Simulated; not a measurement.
Timings for SnSi2H2: HF and r²SCAN

SnSi2H2 (SMILES [SiH][Sn]#[SiH]) has 5 atoms, and is taken here as neutral and with spin multiplicity 1. A run at the r²SCAN-D4/def2-SVP level (72 basis functions) finished in 3.3 s, on 1 thread of an Intel Xeon at 2.5 GHz (Skylake/Cascade Lake).

Neighbour distances: Sn–Si 2.54 Å, Si–H 1.50 to 1.51 Å. Single points, run with an electronic-structure code. Each one ran with 1 thread of an Intel Xeon at 2.5 GHz (Skylake/Cascade Lake).

Method     Basis                    Energy (hartree)  Wall time  Notes
r²SCAN-D4  def2-SVP (72 functions)  −794.21980        3.3 s      no search from other starts; core potential
HF         STO-3G (47 functions)    −6535.49432       1.6 s

No cost ratio is given, since the runs differ in settings.

The r²SCAN-D4/def2-SVP run was launched with:
    dft run input.yaml --threads 1 --pin off --max-ram 2610MiB --events-out events.jsonl --progress --plain --runs-dir runs

Each time is the wall time of a single run on a host shared with other jobs, which makes it rough. The program was a development build of December 2026, and later builds may differ in speed. Unless noted, its times include a search for a lower state from other starts. The results hold for the settings shown, and need not be converged.
